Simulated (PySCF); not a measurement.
How long does PBE0 take for C9H9ClOSi?

C9H9ClOSi (SMILES Cc1cc([SiH3])c2occc2c1Cl) has 21 atoms, and is taken here as neutral and with spin multiplicity 1. A run at the PBE0/def2-SVP level (221 basis functions) finished in 22 s in PySCF, on 1 thread of an Arm Neoverse V1.

Neighbour distances include: C–Cl 1.73 Å, Si–C 1.88 Å, C–O 1.35 Å, C–C 1.35 to 1.50 Å. NMR calculation, run with PySCF 2.14.0 (with in-house routines). Settings: 6-31G* (194 functions); density fitting. B97-2 took 42 s on 1 thread of an Arm Neoverse V1. Result: mean C shielding 83.8 ppm, mean H shielding 27.75 ppm, HOMO–LUMO gap 5.35 eV.

The geometry is the same as above. Single point, computed with PySCF 2.14.0 (with in-house routines). Settings: def2-SVP (221 functions); density fitting. PBE0 took 22 s on 1 thread of an Arm Neoverse V1. Result: energy −1171.98492 hartree, HOMO–LUMO gap 5.57 eV, dipole 0.24 D.

Times are wall-clock times, each measured once on a shared host, where other jobs can slow it. The results hold for the settings shown, and need not be converged.
